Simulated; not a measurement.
The cost of calculations on Si37PO30

The system is an interface cell of composition Si37PO30 with a charge of +1 per cell. A run at the HSE06 level (68 atoms, 2×2×1 k mesh) needed 7.2 min, on 8 threads of an Arm Neoverse V2. Every run below took under ten minutes.

Cell: 68 atoms, edges of 7.680, 7.680 and 19.869 Å, angles of 101.8°, 89.9° and 90°. Single points with forces, computed with an electronic-structure code. Settings: plane waves to 420 eV with PAW; a 2×2×1 k mesh; no spin polarisation. Each run used 8 threads of an Arm Neoverse V2.

Method  Gap (eV)  Largest force (eV/Å)  Wall time
LDA     0.04      4.658                 16 s
PBE     0.05      4.768                 14 s
HSE06   1.10      5.327                 7.2 min

At the same numerical settings on the same kind of machine, HSE06 took about 32 times as long as PBE. The gap is 1.05 eV wider with HSE06 than with PBE. The forces show that the atoms are well away from equilibrium.

The HSE06 run was launched with:
    dft run input.yaml --threads 8 --pin off --max-ram 32768MiB --backend cpu --events-out ev --progress --plain --runs-dir out

Each time is the wall time of a single run on a shared host, where other jobs can slow it. The program was a development build of December 2026, and later builds may differ in speed. Gaps lie between the cell's highest filled and lowest empty level on the k mesh. The results hold for the settings shown, and need not be converged.
